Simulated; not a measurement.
# What PBE and CCSD(T) cost for ZnGeH4S2

ZnGeH4S2 has 8 atoms, and is taken here as neutral and with spin multiplicity 1. A run at the CCSD(T)/def2-TZVPP level (252 basis functions) took 3.4 min, on 8 threads of an Arm Neoverse N1. Every run below took under five minutes.

Neighbour distances: Ge–S 2.23 Å, Zn–S 2.15 to 2.16 Å, Ge–H 1.54 Å, S–H 1.35 Å. The geometry need not be a minimum. Single points, computed with an electronic-structure code. Each run used 8 threads of an Arm Neoverse N1.

| Method | Basis | Energy (hartree) | Correlation energy (hartree) | HOMO–LUMO gap (eV) | Wall time | Notes |
| --- | --- | --- | --- | --- | --- | --- |
| LDA | def2-TZVPP (252 functions) | −4646.48414 | – | – | 1.8 s |  |
| PBE-D4 | def2-TZVPP (252 functions) | −4654.37940 | – | – | 2.8 s |  |
| B97M-V | def2-TZVPP (252 functions) | −4654.36050 | – | – | 10 s |  |
| r²SCAN-D4 | def2-TZVPP (252 functions) | −4655.22983 | – | – | 6.0 s |  |
| B3LYP-D4 | def2-TZVPP (252 functions) | −4655.44939 | – | – | 4.3 s |  |
| PBE0-D4 | def2-TZVPP (252 functions) | −4654.52059 | – | 6.33 | 4.8 s |  |
| ωB97M-V | def2-TZVPP (252 functions) | −4655.03698 | – | – | 12 s |  |
| PBE-QIDH | def2-TZVPP (252 functions) | −4653.77055 | – | – | 7.5 s | 28 frozen orbitals |
| MP2 | def2-QZVPP (449 functions) | −4652.23596 | −1.44851 | – | 22 s | 28 frozen orbitals |
| RPA@PBE | def2-TZVPP (252 functions) | −4652.23834 | −1.65298 | – | 5.5 s | 28 frozen orbitals |
| CCSD(T) | def2-TZVPP (252 functions) | −4651.83345 | −1.15291 | – | 3.4 min | 28 frozen orbitals |

On like hardware and at like settings, PBE-QIDH/def2-TZVPP took about 2.7 times as long as PBE-D4/def2-TZVPP, RPA@PBE/def2-TZVPP about 2.0 times and CCSD(T)/def2-TZVPP about 75 times. No ratio to PBE-D4/def2-TZVPP is drawn for MP2/def2-QZVPP, since the runs differ in settings.

The CCSD(T)/def2-TZVPP run was launched with `dft run in.yaml --threads 8 --pin off --events-out ev --progress --plain --max-ram 19148MiB`.

Each time is the wall time of a single run on a shared host, where other jobs can slow it. The program was a development build of December 2026, and later builds may differ in speed. Unless noted, its times include a search for a lower state from other starts. The results hold for the settings shown, and need not be converged.
